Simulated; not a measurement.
# SbHF at 2 levels of theory: results, times and hardware

SbHF (SMILES [F][SbH-]) has 3 atoms, and is taken here with a charge of −1 and with spin multiplicity 3, which need not be its ground state. A run at the CCSD(T)/def2-TZVPPD level (113 basis functions) took 65 s, on 1 thread of an Intel Xeon at 2.5 GHz (Skylake/Cascade Lake).

Neighbour distances: Sb–F 2.32 Å, Sb–H 1.86 Å. Single points, run with an electronic-structure code. Settings: unrestricted; core potential. Each run used 1 thread of an Intel Xeon at 2.5 GHz (Skylake/Cascade Lake).

| Method | Basis | Energy (hartree) | Correlation energy (hartree) | Wall time | Notes |
| --- | --- | --- | --- | --- | --- |
| PBE0 | def2-TZVPD (105 functions) | −340.65975 | – | 8.1 s | also forces |
| CCSD(T) | def2-TZVPPD (113 functions) | −339.94159 | −0.61924 | 65 s | 5 frozen orbitals |

No ratio is drawn from the two times, since the runs differ in settings.

The CCSD(T)/def2-TZVPPD run was launched with `dft run input.yaml --threads 1 --pin off --max-ram 2610MiB --events-out events.jsonl --progress --plain --runs-dir runs`.

Times are wall-clock times, each measured once on a shared host, where other jobs can slow it. The program was a development build of December 2026, and later builds may differ in speed. Unless noted, its times include a search for a lower state from other starts. The results hold for the settings shown, and need not be converged.
